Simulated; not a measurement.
# CH4O3SW at 8 levels of theory: results, times and hardware

CH4O3SW has 10 atoms, and is taken here with a charge of +1 and with spin multiplicity 2. A run at the CCSD(T)/def2-TZVPP level (278 basis functions) took 56 s, on one NVIDIA H100 GPU and 2 threads of an AMD EPYC 7R13 (Zen 3). Every run below took under a minute.

Neighbour distances include: W–S 2.14 Å, W–O 1.70 to 1.88 Å, C–O 1.41 Å, O–H 0.96 Å. Single points, run with an electronic-structure code. Settings: unrestricted; core potential. Hardware for each run: one NVIDIA H100 GPU and 2 threads of an AMD EPYC 7R13 (Zen 3).

| Method | Basis | Energy (hartree) | Correlation energy (hartree) | Wall time | Notes |
| --- | --- | --- | --- | --- | --- |
| PBE-D4 | def2-TZVPP (278 functions) | −731.07608 | – | 11 s |  |
| r²SCAN-D4 | def2-TZVPP (278 functions) | −731.35558 | – | 7.0 s |  |
| B3LYP-D4 | def2-TZVPP (278 functions) | −731.51512 | – | 4.4 s |  |
| PBE0-D4 | def2-TZVPP (278 functions) | −731.02487 | – | 4.1 s |  |
| ωB97M-V | def2-TZVPP (278 functions) | −731.24700 | – | 10 s |  |
| B2PLYP | def2-TZVPP (278 functions) | −731.04853 | – | 9.5 s | 9 frozen orbitals |
| MP2 | def2-QZVPP (499 functions) | −730.34725 | −1.64379 | 27 s | 9 frozen orbitals |
| CCSD(T) | def2-TZVPP (278 functions) | −730.26161 | −1.58312 | 56 s | 9 frozen orbitals |

No ratio to PBE-D4/def2-TZVPP is drawn for the higher levels, because of different settings or searches for a lower state. ⟨S²⟩ of the unrestricted determinant reaches 1.02, against 0.75 for a pure spin state.

The CCSD(T)/def2-TZVPP run was launched with `dft run in.yaml --threads 2 --pin off --events-out ev --progress --plain --max-ram 20480MiB --backend cuda --devices 0, --max-vram 18GiB`.

Each time is the wall time of a single run on a host shared with other jobs, which makes it rough. Other jobs may have used the GPU too. The program was a development build of December 2026, and later builds may differ in speed. Unless noted, its times include a search for a lower state from other starts. The results hold for the settings shown, and need not be converged.
